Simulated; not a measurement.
# Cs2KInF6: results and run times by method

The system is a crystal of composition Cs2KInF6. A run at the r²SCAN level (10 atoms, 5×5×5 k mesh) finished in 1.8 min, on 1 thread of an Intel Xeon 6975P-C (Granite Rapids), building on an earlier run. Every run below took under five minutes.

Starting cell: 10 atoms, space group Fm-3m, edges of 6.684 Å, angles of 60°, 21.12 Å³ per atom. Relaxations of cell and atoms, computed with an electronic-structure code. Further output: fields on a grid. Settings: plane waves to 420 eV with PAW; a 4×4×4 k mesh; no spin polarisation.

| Method | Relaxed volume (Å³/atom) | Gap (eV) | Wall time | Hardware |
| --- | --- | --- | --- | --- |
| PBE | 21.07 | 5.50 | 17 s | 1 thread, Intel Xeon Platinum 8375C (Ice Lake) |
| PBEsol | 19.73 | 5.66 | 43 s | 2 threads, Intel Xeon at 2.5 GHz (Skylake/Cascade Lake) |

No ratio is drawn from the two times, since the runs differ in hardware and settings.

Another cell: 10 atoms, space group Fm-3m, edges of 6.380 Å, angles of 60°, 18.36 Å³ per atom. Single point with forces, stress, bands on a path, DOS, Bader charges, populations and fields on a grid, computed with an electronic-structure code. Settings: plane waves to 500 eV with PAW; a 5×5×5 k mesh; no spin polarisation; started from an earlier run. r²SCAN took 1.8 min on 1 thread of an Intel Xeon 6975P-C (Granite Rapids). Result: gap 6.85 eV, pressure 3.4 GPa, largest force 0.129 eV/Å.

The r²SCAN run was launched with `dft run input.yaml --threads 1 --pin off --max-ram 2560MiB --backend cpu --events-out ev --progress --plain --runs-dir out`.

Times are wall-clock times, each measured once on a host shared with other jobs, which makes it rough. The times of the program are those of a development build of December 2026. Gaps are read on the k mesh, which can miss the band edges. Results belong to these settings; their convergence is not shown here.
